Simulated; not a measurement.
# Si47C49: results and run times by method

The system is a supercell of composition Si47C49 with a charge of −1 per cell. A run at the HSE06 level (96 atoms, 1×1×1 shifted k mesh) needed 49 s, on one NVIDIA H100 GPU and 4 threads of an AMD EPYC 7R13 (Zen 3), building on an earlier run. Every run below took under a minute.

Cell: 96 atoms, edges of 10.718, 10.718 and 10.129 Å, angles of 90°, 90° and 120°, 10.50 Å³ per atom. Single points with forces, computed with an electronic-structure code. Settings: spin-polarised; total moment held. Hardware for each run: one NVIDIA H100 GPU and 4 threads of an AMD EPYC 7R13 (Zen 3).
- PBE (plane waves to 420 eV with PAW (an earlier set); 2×2×2 shifted mesh; started from an earlier run; also populations, field gradients and analysis of states): 12 s; no gap, largest force 0.145 eV/Å, net moment 1.00 μB
- r²SCAN (plane waves to 500 eV with PAW (an earlier set); 1×1×1 shifted mesh): 6.9 s; gap 0.10 eV, largest force 0.267 eV/Å, net moment 1.00 μB
- HSE06 (plane waves to 420 eV with PAW (an earlier set); 1×1×1 shifted mesh; started from an earlier run; also populations, field gradients and analysis of states): 49 s; largest force 0.061 eV/Å

No ratio to PBE is drawn for r²SCAN or HSE06, since the runs differ in settings. At one k point in this cell, the results of HSE06 may be off.

Times are wall-clock times, each measured once on a shared host, where other jobs can slow it. Other jobs may have used the GPU too. The program was a development build of December 2026, and later builds may differ in speed. With spin, its times can include a search for a lower state. Gaps lie between the cell's highest filled and lowest empty level on the k mesh. Results belong to these settings; their convergence is not shown here.
